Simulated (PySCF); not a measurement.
# The cost of calculations on C2H7B2P

C2H7B2P (SMILES B[PH2+][BH2-]C#C) has 12 atoms, and is taken here as neutral and with spin multiplicity 1. An NMR calculation at the B3LYP/pcSseg-2 level (285 basis functions) took 30 s in PySCF, on 1 thread of an Arm Neoverse V1. Every run below took under a minute.

Neighbour distances include: B–P 1.90 to 2.00 Å, C–C 1.22 Å, B–C 1.56 Å, P–H 1.41 Å. NMR calculations, computed with PySCF 2.14.0 (with in-house routines). Settings: pcSseg-2 (285 functions); density fitting. Hardware for each run: 1 thread of an Arm Neoverse V1.

| Method | Mean C shielding (ppm) | Mean H shielding (ppm) | HOMO–LUMO gap (eV) | Wall time |
| --- | --- | --- | --- | --- |
| BP86 | 81.3 | 26.14 | 2.03 | 48 s |
| PBE | 80.6 | 26.04 | 1.99 | 45 s |
| B3LYP | 82.4 | 26.55 | 3.65 | 30 s |
| LC-ωPBE | 85.6 | 26.57 | 9.01 | 56 s |
| PBE0 | 85.7 | 26.34 | 4.07 | 30 s |

On like hardware and at like settings, PBE0 took about 0.66 times as long as PBE. A ratio under one can come from fewer iterations or a quieter host. No ratio to PBE is drawn for B3LYP or LC-ωPBE, because of possibly different loads on the hosts.

Each time is the wall time of a single run on a host shared with other jobs, which makes it rough. The results hold for the settings shown, and need not be converged.
